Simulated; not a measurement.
# Timings for Si2PH5: r²SCAN, CCSD(T) and more

Si2PH5 (SMILES [SiH]1[SiH2][PH2+]1) has 8 atoms, and is taken here with a charge of +1 and with spin multiplicity 2. A run at the CCSD(T)/def2-SVP level (79 basis functions) took 7.8 s, on 1 thread of an Arm Neoverse V2.

Neighbour distances: Si–P 2.29 to 2.31 Å, Si–Si 2.32 Å, P–H 1.41 Å, Si–H 1.48 to 1.49 Å. Single points, run with an electronic-structure code. Settings: unrestricted. Each one ran with 1 thread of an Arm Neoverse V2.
- PBE0 (def2-TZVPD, 174 functions; also forces): 15 s; energy −922.66431 hartree
- MP2 (def2-TZVPP, 196 functions; 15 frozen orbitals): 8.7 s; energy −921.59915 hartree, correlation energy −0.35877 hartree
- CCSD(T) (def2-SVP, 79 functions; 15 frozen orbitals): 7.8 s; energy −921.26662 hartree, correlation energy −0.35253 hartree

No ratio to PBE0/def2-TZVPD is drawn for MP2/def2-TZVPP or CCSD(T)/def2-SVP, since the runs differ in settings.

Another geometry was used too. Neighbour distances: Si–P 2.29 to 2.43 Å, Si–Si 2.47 Å, P–H 1.38 to 1.39 Å, Si–H 1.46 to 1.49 Å. Single point, run with an electronic-structure code. Settings: def2-SVP (79 functions); unrestricted; no search from other starts. r²SCAN-D4 took 5.1 s on 1 thread of an Arm Neoverse V2. Result: energy −922.61552 hartree.

The CCSD(T)/def2-SVP run was launched with `dft run input.yaml --threads 1 --pin off --max-ram 2610MiB --events-out events.jsonl --progress --plain --runs-dir runs`.

Times are wall-clock times, each measured once on a shared host, where other jobs can slow it. The times of the program are those of a development build of December 2026. Unless noted, its times include a search for a lower state from other starts. The results hold for the settings shown, and need not be converged.
